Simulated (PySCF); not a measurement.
GeSiH5OBr: results and run times by method

GeSiH5OBr (SMILES [SiH3][O][GeH2][Br]) has 9 atoms, and is taken here as neutral and with spin multiplicity 1. An NMR calculation at the B3LYP/pcSseg-2 level (275 basis functions) took 43 s in PySCF, on 1 thread of an Arm Neoverse V2. Every run below took under five minutes.

Neighbour distances include: Ge–Br 2.30 Å, Ge–O 1.76 Å, Si–O 1.67 Å, Ge–H 1.53 Å. NMR calculations, run with PySCF 2.14.0 (with in-house routines). Settings: pcSseg-2 (275 functions); density fitting.

Method  Mean H shielding (ppm)  HOMO–LUMO gap (eV)  Wall time  Hardware
BLYP    25.67                   5.52                43 s       1 thread, Arm Neoverse V2
PBE     25.39                   5.62                44 s       1 thread, Arm Neoverse V2
B3LYP   25.89                   7.29                43 s       1 thread, Arm Neoverse V2
PBE0    25.72                   7.85                80 s       1 thread, Arm Neoverse N1

With matching settings and hardware, B3LYP took about as long as PBE. No ratio to PBE is drawn for PBE0, since the runs differ in hardware.

Each time is the wall time of a single run on a host shared with other jobs, which makes it rough. Results belong to these settings; their convergence is not shown here.
